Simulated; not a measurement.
# What PBE and r²SCAN cost for ReCoO4

The system is a crystal of composition ReCoO4. A run at the r²SCAN level (6 atoms, 8×8×12 k mesh) finished in 20 s, on 1 thread of an Intel Xeon Platinum 8581C (Emerald Rapids). Every run below took under a minute.

Cell: 6 atoms, space group Cmmm, edges of 4.598, 4.598 and 2.869 Å, angles of 90°, 90° and 92.7°, 10.09 Å³ per atom. Single points with forces and stress, computed with an electronic-structure code. Settings: an 8×8×12 k mesh; no spin polarisation. Hardware for each run: 1 thread of an Intel Xeon Platinum 8581C (Emerald Rapids).
- PBE (plane waves to 420 eV with PAW): 9.3 s; no gap, pressure −4.2 GPa, largest force 0.187 eV/Å
- r²SCAN (plane waves to 500 eV with PAW): 20 s; no gap, pressure −11.5 GPa, largest force 0.319 eV/Å

No cost ratio is given, since the runs differ in settings.

The r²SCAN run was launched with `dft run input.yaml --threads 1 --pin off --max-ram 2560MiB --backend cpu --events-out ev --progress --plain --runs-dir out`.

Each time is the wall time of a single run on a host shared with other jobs, which makes it rough. The program was a development build of December 2026, and later builds may differ in speed. Results belong to these settings; their convergence is not shown here.
